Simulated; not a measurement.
How long does CCSD(T) take for PbCl2?

PbCl2 has 3 atoms, and is taken here as neutral and with spin multiplicity 3, which need not be its ground state. A run at the CCSD(T)/def2-TZVPP level (134 basis functions) finished in 11 s, on 4 threads of an Arm Neoverse V2, building on an earlier run. Every run below took under a minute.

Neighbour distances: Pb–Cl 2.48 Å. Single points, run with an electronic-structure code. Settings: unrestricted; core potential; started from an earlier run. Each one ran with 4 threads of an Arm Neoverse V2.

Method      Basis                       Energy (hartree)  Correlation energy (hartree)  Wall time  Notes
PBE-D4      def2-TZVP (124 functions)   −1112.96605       –                             1.1 s      no search from other starts
revPBE-D4   def2-TZVP (124 functions)   −1113.22486       –                             1.3 s      no search from other starts
B97M-V      def2-TZVP (124 functions)   −1113.05888       –                             4.9 s      no search from other starts
r²SCAN-D4   def2-TZVP (124 functions)   −1113.33582       –                             3.4 s      no search from other starts
BHLYP-D4    def2-TZVP (124 functions)   −1113.18351       –                             2.0 s      no search from other starts
PBE0-D4     def2-TZVP (124 functions)   −1113.00125       –                             2.3 s
r²SCAN0-D4  def2-TZVP (124 functions)   −1113.26600       –                             4.0 s      no search from other starts
MP2         def2-TZVP (124 functions)   −1111.60483       −0.73377                      1.5 s      14 frozen orbitals; no search from other starts
RPA@PBE     def2-TZVP (124 functions)   −1111.90861       −1.09047                      2.2 s      14 frozen orbitals; no search from other starts
CCSD(T)     def2-TZVPP (134 functions)  −1111.64812       −0.77699                      11 s       14 frozen orbitals; no search from other starts

No ratio to PBE-D4/def2-TZVP is drawn for the higher levels, because of different settings or a start from an earlier run.

The CCSD(T)/def2-TZVPP run was launched with:
    dft run in.yaml --threads 4 --pin off --events-out ev --progress --plain --max-ram 3916MiB

Times are wall-clock times, each measured once on a shared host, where other jobs can slow it. The times of the program are those of a development build of December 2026. Unless noted, its times include a search for a lower state from other starts. Results belong to these settings; their convergence is not shown here.
